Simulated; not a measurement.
# Timings for CH2ClFSn: r²SCAN, CCSD(T) and more

CH2ClFSn (SMILES [CH2]=[Sn]([F])[Cl]) has 6 atoms, and is taken here as neutral and with spin multiplicity 1. A run at the CCSD(T)/def2-TZVP level (161 basis functions) finished in 49 s, on 2 threads of an Intel Xeon Platinum 8259CL (Cascade Lake). Every run below took under a minute.

Neighbour distances: Sn–Cl 2.35 Å, Sn–F 2.04 Å, Sn–C 2.14 Å, C–H 1.10 Å. Single points, run with an electronic-structure code. Hardware for each run: 2 threads of an Intel Xeon Platinum 8259CL (Cascade Lake).
- r²SCAN-D4 (def2-SVP, 82 functions; no search from other starts; core potential): 2.1 s; energy −813.36168 hartree, HOMO–LUMO gap 2.41 eV
- HF (STO-3G, 48 functions): 1.1 s; energy −6554.40789 hartree

No ratio is drawn from the two times, since the runs differ in settings.

Another geometry was used too. Neighbour distances: Sn–Cl 2.36 Å, Sn–F 1.96 Å, Sn–C 2.03 Å, C–H 1.11 Å. Single point, computed with an electronic-structure code. Settings: def2-TZVP (161 functions); core potential. CCSD(T) (11 frozen orbitals) took 49 s on 2 threads of an Intel Xeon Platinum 8259CL (Cascade Lake). Result: energy −812.35600 hartree, correlation energy −0.97463 hartree.

The CCSD(T)/def2-TZVP run was launched with `dft run input.yaml --threads 2 --pin off --max-ram 4350MiB --events-out events.jsonl --progress --plain --runs-dir runs`.

Each time is the wall time of a single run on a shared host, where other jobs can slow it. The times of the program are those of a development build of December 2026. Unless noted, its times include a search for a lower state from other starts. Results belong to these settings; their convergence is not shown here.
